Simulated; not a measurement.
# Timings for CuBN2H: HF and r²SCAN

CuBN2H (SMILES [Cu][N]1B[N]1) has 5 atoms, and is taken here as neutral and with spin multiplicity 2. A run at the r²SCAN-D4/def2-SVP level (78 basis functions) needed 12 s, on 1 thread of an Arm Neoverse V1.

Neighbour distances: Cu–N 1.78 Å, N–N 1.42 Å, B–N 1.38 to 1.41 Å, B–H 1.15 Å. Single points, run with an electronic-structure code. Settings: unrestricted. Each one ran with 1 thread of an Arm Neoverse V1.

| Method | Basis | Energy (hartree) | Wall time | Notes |
| --- | --- | --- | --- | --- |
| r²SCAN-D4 | def2-SVP (78 functions) | −1774.95462 | 12 s | no search from other starts |
| HF | STO-3G (34 functions) | −1752.94320 | 8.1 s |  |

No cost ratio is given, since the runs differ in settings. ⟨S²⟩ of the unrestricted determinant reaches 1.81, against 0.75 for a pure spin state.

The r²SCAN-D4/def2-SVP run was launched with `dft run input.yaml --threads 1 --pin off --max-ram 2610MiB --events-out events.jsonl --progress --plain --runs-dir runs`.

Times are wall-clock times, each measured once on a host shared with other jobs, which makes it rough. The program was a development build of December 2026, and later builds may differ in speed. Unless noted, its times include a search for a lower state from other starts. Results belong to these settings; their convergence is not shown here.
